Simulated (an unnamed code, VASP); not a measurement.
# Timings for SnSi: PBE, HSE06 and more

The system is a crystal of composition SnSi. A run at the HSE06 level (2 atoms, 4×4×4 k mesh) needed 16 min in VASP, with 1 MPI rank on an AMD EPYC (Zen 3).

Cell: 2 atoms, space group Pm-3m, edges of 3.488 Å, angles of 90°, 21.22 Å³ per atom. Single points, computed with VASP 6.6.1.
- PBE (plane waves to 520 eV with PAW (Si, Sn_d); 8×8×8 mesh; no spin polarisation): 9.5 s with 1 MPI rank on an AMD EPYC 9R45 (Zen 5); no gap, pressure 1.0 GPa
- HSE06 (plane waves to 400 eV with PAW (Si, Sn_d); 4×4×4 mesh; spin-polarised; also populations): 16 min with 1 MPI rank on an AMD EPYC (Zen 3); no gap, pressure −3.5 GPa

No ratio is drawn from the two times, since the runs differ in hardware and settings. The time of HSE06 includes a first step with PBE, which took 13 s.

The cell is the same as above. Single points, run with the unnamed code. Settings: a 6×6×6 k mesh; no spin polarisation.
- PBEsol (plane waves to 420 eV with PAW; also forces and stress): no gap, pressure −1.8 GPa
- r²SCAN (plane waves to 500 eV with PAW; also bands on a path, fields on a grid and Wannier functions): no gap

Each step of the HSE06 run was launched with `mpirun -np 1 vasp_std > vasp.out`.

Times are wall-clock times, each measured once on a shared host, where other jobs can slow it. The unnamed code was a development build of December 2026. The 4×4×4 mesh is coarse, and a denser one would cost more. Results belong to these settings; their convergence is not shown here.
